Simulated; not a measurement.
# What PBE and CCSD(T) cost for CH7OSi

CH7OSi has 10 atoms, and is taken here with a charge of +1 and with spin multiplicity 1. A run at the CCSD(T)/def2-TZVPP level (202 basis functions) finished in 56 s, on 2 threads of an Arm Neoverse V2.

Neighbour distances include: Si–O 1.80 Å, C–O 1.47 Å, Si–H 1.47 Å, O–H 0.97 Å. Single points, computed with an electronic-structure code. Settings: def2-TZVPP (202 functions). Hardware for each run: 2 threads of an Arm Neoverse V2.

| Method | Energy (hartree) | Correlation energy (hartree) | HOMO–LUMO gap (eV) | Wall time | Notes |
| --- | --- | --- | --- | --- | --- |
| PBE-D4 | −406.51985 | – | – | 2.1 s |  |
| r²SCAN-D4 | −406.72316 | – | – | 4.3 s |  |
| B3LYP-D4 | −406.85528 | – | – | 3.2 s |  |
| PBE0-D4 | −406.56205 | – | 9.01 | 3.3 s |  |
| ωB97M-V | −406.73446 | – | – | 10 s |  |
| CCSD(T) | −406.15474 | −0.59528 | – | 56 s | 7 frozen orbitals |

At the same numerical settings on the same kind of machine, r²SCAN-D4 took about 2.0 times as long as PBE-D4, ωB97M-V about 4.7 times and CCSD(T) about 26 times.

The CCSD(T) run was launched with `dft run in.yaml --threads 2 --pin off --events-out ev --progress --plain --max-ram 4352MiB`.

Each time is the wall time of a single run on a shared host, where other jobs can slow it. The times of the program are those of a development build of December 2026. Unless noted, its times include a search for a lower state from other starts. Results belong to these settings; their convergence is not shown here.
